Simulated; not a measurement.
# Ga2O3: results and run times by method

The system is a periodic cell of composition Ga2O3. A run at the HSE06 level (40 atoms, 1×2×2 k mesh) needed 9.2 s, on one NVIDIA H100 GPU and 4 threads of an AMD EPYC 7R13 (Zen 3). Every run below took under ten seconds.

Cell: 40 atoms, space group C2/m, edges of 12.456, 6.166 and 5.877 Å, angles of 90°, 103.7° and 90°, 10.96 Å³ per atom. Single points with forces, computed with an electronic-structure code. Settings: a 1×2×2 k mesh; no spin polarisation. Hardware for each run: one NVIDIA H100 GPU and 4 threads of an AMD EPYC 7R13 (Zen 3).
- PBE (plane waves to 420 eV with PAW (an earlier set)): 2.7 s; gap 2.02 eV, largest force 0.020 eV/Å
- r²SCAN (plane waves to 500 eV with PAW (an earlier set)): 4.0 s; gap 2.67 eV, largest force 0.226 eV/Å
- HSE06 (plane waves to 420 eV with PAW (an earlier set)): 9.2 s; gap 3.82 eV, largest force 0.284 eV/Å

No ratio to PBE is drawn for r²SCAN or HSE06, since the runs differ in settings. From PBE to HSE06 the gap goes from 2.02 to 3.82 eV.

Times are wall-clock times, each measured once on a shared host, where other jobs can slow it. Other jobs may have used the GPU too. The times of the program are those of a development build of December 2026. Gaps are read on the k mesh, which can miss the band edges. Results belong to these settings; their convergence is not shown here.
